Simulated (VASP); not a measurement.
The cost of calculations on Ru2FeSn

The system is a crystal of composition Ru2FeSn. A run at the PBE0 level (4 atoms, 3×3×3 k mesh) took 77 min in VASP, with 4 MPI ranks on an Intel Xeon Platinum 8375C (Ice Lake).

Cell: 4 atoms, space group Fm-3m, edges of 4.391 Å, angles of 60°, 14.97 Å³ per atom. Single point with populations and fields on a grid, run with VASP 6.6.1. Settings: plane waves to 520 eV with PAW (Fe, Ru_pv, Sn_d); a 3×3×3 k mesh; spin-polarised; symmetry off. PBE0 took 77 min with 4 MPI ranks on an Intel Xeon Platinum 8375C (Ice Lake). Result: no gap, pressure −4.7 GPa, net moment 4.30 μB.

The time of PBE0 includes a first step with PBE, which took 53 s.

Starting cell: 4 atoms, space group P1, edges of 4.418, 4.171 and 4.271 Å, angles of 63.2°, 63.2° and 63°, 14.87 Å³ per atom. Relaxation of the atoms, run with VASP 6.6.1. Further output: populations. Settings: plane waves to 520 eV with PAW (Fe, Ru_pv, Sn_d); a 2×2×2 shifted k mesh; spin-polarised. PBE took 2.6 min with 1 MPI rank on an AMD EPYC (Zen 5). Result: net moment 3.75 μB.

Each step of the PBE0 run was launched with:
    mpirun -np 4 vasp_std > vasp.out

Each time is the wall time of a single run on a shared host, where other jobs can slow it. The 2×2×2 and 3×3×3 meshes are coarse, and a denser one would cost more. The results hold for the settings shown, and need not be converged.
